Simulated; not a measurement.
# What PBEsol and HSE06 cost for Ga6Al6Sb12

The system is an interface cell of composition Ga6Al6Sb12. A run at the HSE06 level (24 atoms, 4×4×1 k mesh) finished in 44 s, on one NVIDIA H100 GPU and 4 threads of an AMD EPYC 7R13 (Zen 3). Every run below took under a minute.

Cell: 24 atoms, edges of 4.354, 4.354 and 36.620 Å, angles of 90°. Single point with forces, populations and analysis of states, computed with an electronic-structure code. Settings: plane waves to 420 eV with PAW; a 4×4×1 k mesh; no spin polarisation. HSE06 took 44 s on one NVIDIA H100 GPU and 4 threads of an AMD EPYC 7R13 (Zen 3). Result: gap 1.28 eV, largest force 0.051 eV/Å.

Another structure of this composition, at the start: 24 atoms, edges of 4.354, 4.354 and 36.713 Å, angles of 90°. Relaxation of the atoms and part of the cell, computed with an electronic-structure code. Further output: populations and fields on a grid. Settings: plane waves to 420 eV with PAW; a 6×6×1 k mesh; no spin polarisation. PBEsol took 9.2 s on one NVIDIA H100 GPU and 4 threads of an AMD EPYC 7R13 (Zen 3). Result: gap 0.54 eV.

The HSE06 run was launched with `dft run in.yaml --threads 4 --pin off --max-ram 42750MiB --runs-dir r --events-out ev --progress --plain --backend cuda --devices 0, --max-vram 37GiB`.

Each time is the wall time of a single run on a shared host, where other jobs can slow it. Other jobs may have used the GPU too. The program was a development build of December 2026, and later builds may differ in speed. Gaps lie between the cell's highest filled and lowest empty level on the k mesh. Results belong to these settings; their convergence is not shown here.
